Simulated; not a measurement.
How long does HSE06 take for Sr15PbF32?

The system is a periodic cell of composition Sr15PbF32. A run at the HSE06 level (96 atoms, 1×1×1 k mesh) took 43 s, on one NVIDIA GB300 GPU and 8 threads of an Arm Neoverse V2. Every run below took under a minute.

Cell: 96 atoms, space group Cmmm, edges of 11.533 Å, angles of 90°, 15.98 Å³ per atom. Single point with forces, populations and analysis of states, run with an electronic-structure code. Settings: plane waves to 420 eV with PAW; a 1×1×1 k mesh; no spin polarisation. HSE06 took 43 s on one NVIDIA GB300 GPU and 8 threads of an Arm Neoverse V2. Result: gap 7.23 eV, largest force 0.008 eV/Å.

Starting cell: 96 atoms, edges of 11.535 Å, angles of 90°, 15.99 Å³ per atom. Relaxation of the atoms and part of the cell, computed with an electronic-structure code. Further output: populations. Settings: plane waves to 420 eV with PAW; a 1×1×1 shifted k mesh; no spin polarisation; symmetry off. PBEsol took 9.6 s on one NVIDIA GB300 GPU and 8 threads of an Arm Neoverse V2. Result: relaxed volume 15.98 Å³/atom, gap 5.74 eV.

The HSE06 run was launched with:
    dft run in.yaml --threads 8 --pin off --max-ram 118750MiB --runs-dir r --events-out ev --progress --plain --backend cuda --devices 0,

Each time is the wall time of a single run on a shared host, where other jobs can slow it. Other jobs may have used the GPU too. The times of the program are those of a development build of December 2026. Gaps are read on the k mesh, which can miss the band edges. Results belong to these settings; their convergence is not shown here.
